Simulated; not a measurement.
# How long does CCSD(T) take for C5H6O2Se?

C5H6O2Se (SMILES C[Se]C1C=COC1=O) has 14 atoms, and is taken here as neutral and with spin multiplicity 1. A run at the CCSD(T)/def2-SVP level (160 basis functions) took 48 s, on 4 threads of an Intel Xeon Platinum 8259CL (Cascade Lake). Every run below took under a minute.

Neighbour distances: C–Se 1.96 to 2.01 Å, C–O 1.21 to 1.40 Å, C–C 1.35 to 1.53 Å, C–H 1.10 to 1.11 Å. Single points, computed with an electronic-structure code. Each one ran with 4 threads of an Intel Xeon Platinum 8259CL (Cascade Lake).

| Method | Basis | Energy (hartree) | Correlation energy (hartree) | Wall time | Notes |
| --- | --- | --- | --- | --- | --- |
| MP2 | def2-TZVPP (349 functions) | −2744.05078 | −1.54050 | 16 s | 16 frozen orbitals |
| CCSD(T) | def2-SVP (160 functions) | −2743.16461 | −1.35091 | 48 s | 16 frozen orbitals |

No ratio is drawn from the two times, since the runs differ in settings.

Another geometry was used too. Neighbour distances: C–Se 1.95 to 2.02 Å, C–O 1.20 to 1.37 Å, C–C 1.33 to 1.51 Å, C–H 1.07 to 1.09 Å. Single point, run with an electronic-structure code. Settings: def2-SVP (160 functions); no search from other starts. r²SCAN-D4 took 2.2 s on 4 threads of an Intel Xeon Platinum 8259CL (Cascade Lake). Result: energy −2745.38615 hartree.

The CCSD(T)/def2-SVP run was launched with `dft run input.yaml --threads 4 --pin off --max-ram 7830MiB --events-out events.jsonl --progress --plain --runs-dir runs`.

Times are wall-clock times, each measured once on a host shared with other jobs, which makes it rough. The program was a development build of December 2026, and later builds may differ in speed. Unless noted, its times include a search for a lower state from other starts. The results hold for the settings shown, and need not be converged.
